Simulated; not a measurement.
What HF and r²SCAN cost for C2H8KNSn

C2H8KNSn has 13 atoms, and is taken here as neutral and with spin multiplicity 1. A run at the r²SCAN-D4/def2-SVP level (132 basis functions) finished in 3.6 s, on 2 threads of an Arm Neoverse V2. Every run below took under ten seconds.

Neighbour distances: K–Sn 3.13 Å, C–N 1.25 to 1.43 Å, K–H 2.08 to 2.11 Å, C–H 1.08 to 1.10 Å. No bond of normal length joins C2H5N, KSnH2 and H, which come within 2.16 Å. Single points, run with an electronic-structure code. Hardware for each run: 2 threads of an Arm Neoverse V2.

Method     Basis                     Energy (hartree)  Wall time  Notes
r²SCAN-D4  def2-SVP (132 functions)  −949.66693        3.6 s      no search from other starts; core potential
HF         STO-3G (63 functions)     −6689.30635       0.59 s

No ratio is drawn from the two times, since the runs differ in settings.

The r²SCAN-D4/def2-SVP run was launched with:
    dft run input.yaml --threads 2 --pin off --max-ram 4350MiB --events-out events.jsonl --progress --plain --runs-dir runs

Times are wall-clock times, each measured once on a shared host, where other jobs can slow it. The program was a development build of December 2026, and later builds may differ in speed. Unless noted, its times include a search for a lower state from other starts. The results hold for the settings shown, and need not be converged.
